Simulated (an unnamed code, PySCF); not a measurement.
CH5NOSi at 15 levels of theory: results, times and hardware

CH5NOSi has 9 atoms, and is taken here as neutral and with spin multiplicity 1. A run at the CCSD(T)/def2-TZVPP level (205 basis functions) finished in 74 s in the unnamed code, on 2 threads of an Arm Neoverse V1.

Neighbour distances include: Si–O 1.67 Å, Si–N 1.73 Å, Si–C 2.21 Å, C–O 1.44 Å. Single points, run with the unnamed code. Each run used 2 threads of an Arm Neoverse V1.

Method        Basis                       Energy (hartree)  Correlation energy (hartree)  HOMO–LUMO gap (eV)  Dipole (D)  Wall time  Notes
LDA           def2-TZVPP (205 functions)  −458.16072        –                             4.37                –           1.4 s
BLYP-D4       def2-TZVPP (205 functions)  −460.64104        –                             4.55                –           2.6 s
B97M-V        def2-TZVPP (205 functions)  −460.57718        –                             5.16                –           11 s
r²SCAN-D4     def2-TZVPP (205 functions)  −460.56643        –                             5.22                1.85        6.0 s      also forces
CAM-B3LYP-D4  def2-TZVPP (205 functions)  −460.62725        –                             9.23                –           3.5 s
HSE06-D4      def2-TZVPP (205 functions)  −460.35918        –                             6.05                –           3.2 s
PBE0-D4       def2-TZVPP (205 functions)  −460.37459        –                             6.83                –           3.1 s
PBE-QIDH      def2-TZVPP (205 functions)  −460.26351        –                             –                   –           6.0 s      8 frozen orbitals
MP2           def2-QZVPP (391 functions)  −459.93202        −0.78148                      –                   –           21 s       8 frozen orbitals
RPA@PBE       def2-TZVPP (205 functions)  −460.26609        −1.18336                      –                   –           5.5 s      8 frozen orbitals
CCSD(T)       def2-TZVPP (205 functions)  −459.91836        −0.78554                      –                   –           74 s       8 frozen orbitals

At the same numerical settings on the same kind of machine, PBE-QIDH/def2-TZVPP took about 4.3 times as long as LDA/def2-TZVPP, RPA@PBE/def2-TZVPP about 3.9 times and CCSD(T)/def2-TZVPP about 53 times. No ratio to LDA/def2-TZVPP is drawn for r²SCAN-D4/def2-TZVPP or MP2/def2-QZVPP, since the runs differ in settings.

Neighbour distances include: Si–O 1.67 Å, Si–N 1.73 Å, Si–C 2.21 Å, C–O 1.44 Å. Single points, run with PySCF 2.14.0. Each one ran with 1 thread of an Intel Xeon at 2.7 GHz.

Method  Basis                        Energy (hartree)  Correlation energy (hartree)  HOMO–LUMO gap (eV)  Dipole (D)  Notes
SVWN5   STO-3G (29 functions)        −452.39130        –                             6.00                1.62        also forces
HF      aug-cc-pVDZ (141 functions)  −459.05897        –                             11.43               1.99        also forces
PBE0    aug-cc-pVDZ (141 functions)  −460.29724        –                             6.55                1.85        also forces
CCSD    6-31G (50 functions)         −459.25705        −0.39621                      –                   –           8 frozen orbitals

The CCSD(T)/def2-TZVPP run was launched with:
    dft run in.yaml --threads 2 --pin off --events-out ev --progress --plain --max-ram 4352MiB

Each time is the wall time of a single run on a shared host, where other jobs can slow it. The times of the unnamed code are those of a development build of December 2026. Unless noted, its times include a search for a lower state from other starts. Results belong to these settings; their convergence is not shown here.
